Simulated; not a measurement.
# C3HP: results and run times by method

C3HP (SMILES [C]1C2[C]P12) has 5 atoms, and is taken here as neutral and with spin multiplicity 1. A run at the r²SCAN-D4/def2-SVP level (65 basis functions) needed 1.3 s, on 1 thread of an AMD EPYC 7R43 (Zen 3). Every run below took under ten seconds.

Neighbour distances: C–P 1.76 to 2.05 Å, C–C 1.41 Å, C–H 1.07 Å. Single points, computed with an electronic-structure code. Hardware for each run: 1 thread of an AMD EPYC 7R43 (Zen 3).
- r²SCAN-D4 (def2-SVP, 65 functions; no search from other starts): 1.3 s; energy −455.73993 hartree
- HF (STO-3G, 25 functions): 0.16 s; energy −449.41088 hartree

No cost ratio is given, since the runs differ in settings.

The r²SCAN-D4/def2-SVP run was launched with `dft run input.yaml --threads 1 --pin off --max-ram 2610MiB --events-out events.jsonl --progress --plain --runs-dir runs`.

Each time is the wall time of a single run on a shared host, where other jobs can slow it. The times of the program are those of a development build of December 2026. Unless noted, its times include a search for a lower state from other starts. Results belong to these settings; their convergence is not shown here.
